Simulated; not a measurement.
C3H7GaN2: results and run times by method

C3H7GaN2 (SMILES N#C[CH2][GaH][CH2]N) has 13 atoms, and is taken here as neutral and with spin multiplicity 1. A run at the r²SCAN-D4/def2-SVP level (137 basis functions) finished in 2.4 s, on 2 threads of an AMD EPYC 7R43 (Zen 3).

Neighbour distances include: Ga–C 2.11 to 2.12 Å, C–N 1.15 to 1.44 Å, C–C 1.42 Å, Ga–H 1.63 Å. Single points, run with an electronic-structure code. Each run used 2 threads of an AMD EPYC 7R43 (Zen 3).

Method     Basis                     Energy (hartree)  HOMO–LUMO gap (eV)  Wall time  Notes
r²SCAN-D4  def2-SVP (137 functions)  −2152.28283       2.64                2.4 s      no search from other starts
HF         STO-3G (50 functions)     −2124.56637       –                   1.0 s

No cost ratio is given, since the runs differ in settings.

The r²SCAN-D4/def2-SVP run was launched with:
    dft run input.yaml --threads 2 --pin off --max-ram 5220MiB --events-out events.jsonl --progress --plain --runs-dir runs

Each time is the wall time of a single run on a shared host, where other jobs can slow it. The times of the program are those of a development build of December 2026. Unless noted, its times include a search for a lower state from other starts. The results hold for the settings shown, and need not be converged.
